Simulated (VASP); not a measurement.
# What PBE and r²SCAN cost for CsSrCd3As3

The system is a crystal of composition CsSrCd3As3. A run at the r²SCAN level (8 atoms, 12×12×4 k mesh) finished in 30 min in VASP, with 1 MPI rank on an Intel Xeon (Emerald Rapids).

Cell: 8 atoms, space group P3m1, edges of 4.550, 4.550 and 13.701 Å, angles of 90°, 90° and 120°, 30.71 Å³ per atom. Single points with forces and stress, computed with VASP 6.6.1. Settings: no spin polarisation.
- PBE (plane waves to 500 eV with PAW (As, Cd, Cs_sv, Sr_sv); 6×6×2 mesh; also fields on a grid): 2.5 min with 1 MPI rank on an AMD EPYC (Zen 5); no gap, pressure 0.2 GPa, largest force 0.075 eV/Å
- r²SCAN (plane waves to 550 eV with PAW (As, Cd, Cs_sv, Sr_sv); 12×12×4 mesh): 30 min with 1 MPI rank on an Intel Xeon (Emerald Rapids); no gap, pressure −1.0 GPa, largest force 0.156 eV/Å

No ratio is drawn from the two times, since the runs differ in hardware and settings. The time of r²SCAN includes a first step with PBE, which took 9.2 min.

Each step of the r²SCAN run was launched with `mpirun -np 1 vasp_std > vasp.out`.

Each time is the wall time of a single run on a host shared with other jobs, which makes it rough. The results hold for the settings shown, and need not be converged.
